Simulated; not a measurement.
# Ga2As3 at 6 levels of theory: results, times and hardware

Ga2As3 has 5 atoms, and is taken here with a charge of −1 and with spin multiplicity 1. A run at the MP2/def2-TZVPD level (270 basis functions) needed 18 s, on 4 threads of an Arm Neoverse V2, building on an earlier run. Every run below took under a minute.

Neighbour distances: As–As 2.34 to 2.45 Å, Ga–As 2.46 to 2.84 Å. Single points, computed with an electronic-structure code. Settings: def2-TZVPD (270 functions); no search from other starts; started from an earlier run. Each one ran with 4 threads of an Arm Neoverse V2.

| Method | Energy (hartree) | Correlation energy (hartree) | HOMO–LUMO gap (eV) | Wall time | Notes |
| --- | --- | --- | --- | --- | --- |
| PBE-D4 | −10555.95153 | – | 0.97 | 8.0 s | also forces |
| r²SCAN-D4 | −10557.46502 | – | 1.10 | 15 s |  |
| HF | −10549.20230 | – | 6.02 | 15 s |  |
| PBE0-D4 | −10556.19965 | – | 2.25 | 22 s |  |
| r²SCAN0-D4 | −10557.36344 | – | 2.33 | 25 s |  |
| MP2 | −10550.45738 | −1.25493 | – | 18 s | 45 frozen orbitals |

No ratio to PBE-D4 is drawn for the higher levels, since the runs differ in settings.

The MP2 run was launched with `dft run in.yaml --threads 4 --pin off --events-out ev --progress --plain --max-ram 4787MiB`.

Times are wall-clock times, each measured once on a host shared with other jobs, which makes it rough. The program was a development build of December 2026, and later builds may differ in speed. Results belong to these settings; their convergence is not shown here.
